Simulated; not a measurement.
# What BLYP and CCSD(T) cost for C2H5NOSi

C2H5NOSi (SMILES N=C[SiH]1CO1) has 10 atoms, and is taken here as neutral and with spin multiplicity 1. A run at the CCSD(T)/def2-TZVPP level (236 basis functions) took 1.9 min, on 4 threads of an Arm Neoverse V1. Every run below took under five minutes.

Neighbour distances include: Si–O 1.66 Å, Si–C 1.81 to 1.87 Å, C–O 1.47 Å, C–N 1.27 Å. Single points, run with an electronic-structure code. Each one ran with 4 threads of an Arm Neoverse V1.

| Method | Basis | Energy (hartree) | Correlation energy (hartree) | HOMO–LUMO gap (eV) | Dipole (D) | Wall time | Notes |
| --- | --- | --- | --- | --- | --- | --- | --- |
| BLYP-D4 | def2-TZVPP (236 functions) | −498.69623 | – | 3.64 | – | 1.7 s |  |
| revPBE-D4 | def2-TZVPP (236 functions) | −498.64282 | – | 3.64 | – | 1.7 s |  |
| B97M-V | def2-TZVPP (236 functions) | −498.63589 | – | 4.18 | – | 8.0 s |  |
| r²SCAN-D4 | def2-TZVPP (236 functions) | −498.60083 | – | 4.02 | 1.97 | 4.5 s | also forces |
| BHLYP-D4 | def2-TZVPP (236 functions) | −498.62594 | – | 8.19 | – | 2.6 s |  |
| HSE06-D4 | def2-TZVPP (236 functions) | −498.36554 | – | 5.14 | – | 2.7 s |  |
| PBE0-D4 | def2-TZVPP (236 functions) | −498.38293 | – | 5.92 | – | 2.6 s |  |
| PBE-QIDH | def2-TZVPP (236 functions) | −498.25727 | – | – | – | 5.0 s | 9 frozen orbitals |
| MP2 | def2-QZVPP (448 functions) | −497.89697 | −0.93854 | – | – | 21 s | 9 frozen orbitals |
| RPA@PBE | def2-TZVPP (236 functions) | −498.29409 | −1.41727 | – | – | 5.5 s | 9 frozen orbitals |
| CCSD(T) | def2-TZVPP (236 functions) | −497.88698 | −0.94757 | – | – | 1.9 min | 9 frozen orbitals |

At the same numerical settings on the same kind of machine, PBE-QIDH/def2-TZVPP took about 2.9 times as long as BLYP-D4/def2-TZVPP, RPA@PBE/def2-TZVPP about 3.2 times and CCSD(T)/def2-TZVPP about 67 times. No ratio to BLYP-D4/def2-TZVPP is drawn for r²SCAN-D4/def2-TZVPP or MP2/def2-QZVPP, since the runs differ in settings.

The CCSD(T)/def2-TZVPP run was launched with `dft run in.yaml --threads 4 --pin off --events-out ev --progress --plain --max-ram 10444MiB`.

Times are wall-clock times, each measured once on a host shared with other jobs, which makes it rough. The times of the program are those of a development build of December 2026. Unless noted, its times include a search for a lower state from other starts. The results hold for the settings shown, and need not be converged.
